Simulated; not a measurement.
# The cost of calculations on Cs2GeI6

The system is a crystal of composition Cs2GeI6. A run at the r²SCAN level (9 atoms, 4×4×4 k mesh) took 27 s, on 2 threads of an Arm Neoverse V1. Every run below took under a minute.

Cell: 9 atoms, space group Fm-3m, edges of 8.231 Å, angles of 60°, 43.81 Å³ per atom. Single points with forces, stress and bands on a path, computed with an electronic-structure code. Settings: a 4×4×4 k mesh; no spin polarisation. Each one ran with 2 threads of an Arm Neoverse V1.

| Method | Basis | Gap (eV) | Pressure (GPa) | Largest force (eV/Å) | Wall time |
| --- | --- | --- | --- | --- | --- |
| PBE | PAW, 420 eV | none | 0.6 | 0.097 | 12 s |
| r²SCAN | PAW, 500 eV | none | 0.0 | 0.000 | 27 s |

No ratio is drawn from the two times, since the runs differ in settings.

The r²SCAN run was launched with `dft run input.yaml --threads 2 --pin off --max-ram 3686MiB --backend cpu --events-out ev --progress --plain --runs-dir out`.

Each time is the wall time of a single run on a shared host, where other jobs can slow it. The program was a development build of December 2026, and later builds may differ in speed. Results belong to these settings; their convergence is not shown here.
